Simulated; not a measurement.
GdRhIn2 at 3 levels of theory: results, times and hardware

The system is a crystal of composition GdRhIn2. A relaxation of cell and atoms at the r²SCAN level (8 atoms, 8×8×4 k mesh) finished in 2.5 min, on 8 threads of an Intel Xeon Platinum 8581C (Emerald Rapids).

Starting cell: 8 atoms, space group Cmcm, edges of 5.567, 5.567 and 7.803 Å, angles of 90°, 90° and 132.9°, 22.14 Å³ per atom. Relaxations of cell and atoms, run with an electronic-structure code. Further output: populations and fields on a grid. Settings: an 8×8×4 k mesh; spin-polarised.

Method  Basis        Relaxed volume (Å³/atom)  Gap (eV)  Net moment (μB)  Wall time  Hardware
PBE     PAW, 420 eV  22.43                     none      14.16            2.8 min    8 threads, Arm Neoverse V1
PBEsol  PAW, 420 eV  21.32                     none      14.22            2.8 min    8 threads, Arm Neoverse V2
r²SCAN  PAW, 500 eV  21.87                     none      14.89            2.5 min    8 threads, Intel Xeon Platinum 8581C (Emerald Rapids)

No ratio to PBE is drawn for r²SCAN, since the runs differ in hardware and settings.

The r²SCAN run was launched with:
    dft run input.yaml --threads 8 --pin off --max-ram 14336MiB --backend cpu --events-out ev --progress --plain --runs-dir out

Each time is the wall time of a single run on a host shared with other jobs, which makes it rough. The program was a development build of December 2026, and later builds may differ in speed. Some runs may not have reached the lowest state. Results belong to these settings; their convergence is not shown here.
